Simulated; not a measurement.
CH2OS at 2 levels of theory: results, times and hardware

CH2OS (SMILES OC=S) has 5 atoms, and is taken here as neutral and with spin multiplicity 3, which need not be its ground state. A run at the r²SCAN-D4/def2-SVP level (56 basis functions) needed 6.3 s, on 1 thread of an AMD EPYC (Zen 3). Every run below took under ten seconds.

Neighbour distances: C–S 1.61 Å, C–O 1.33 Å, O–H 0.96 Å, C–H 1.09 Å. Single point with forces, computed with an electronic-structure code. Settings: def2-SVP (56 functions); unrestricted. revPBE took 2.3 s on 2 threads of an Intel Xeon Platinum 8259CL (Cascade Lake). Result: energy −512.27453 hartree, dipole 2.10 D.

Another geometry was used too. Neighbour distances: C–S 1.62 Å, C–O 1.32 Å, O–H 0.97 Å, C–H 1.09 Å. Single point, run with an electronic-structure code. Settings: def2-SVP (56 functions); unrestricted; no search from other starts. r²SCAN-D4 took 6.3 s on 1 thread of an AMD EPYC (Zen 3). Result: energy −512.29788 hartree.

The r²SCAN-D4 run was launched with:
    dft run input.yaml --threads 1 --pin off --max-ram 2610MiB --events-out events.jsonl --progress --plain --runs-dir runs

Times are wall-clock times, each measured once on a host shared with other jobs, which makes it rough. The times of the program are those of a development build of December 2026. Unless noted, its times include a search for a lower state from other starts. The results hold for the settings shown, and need not be converged.
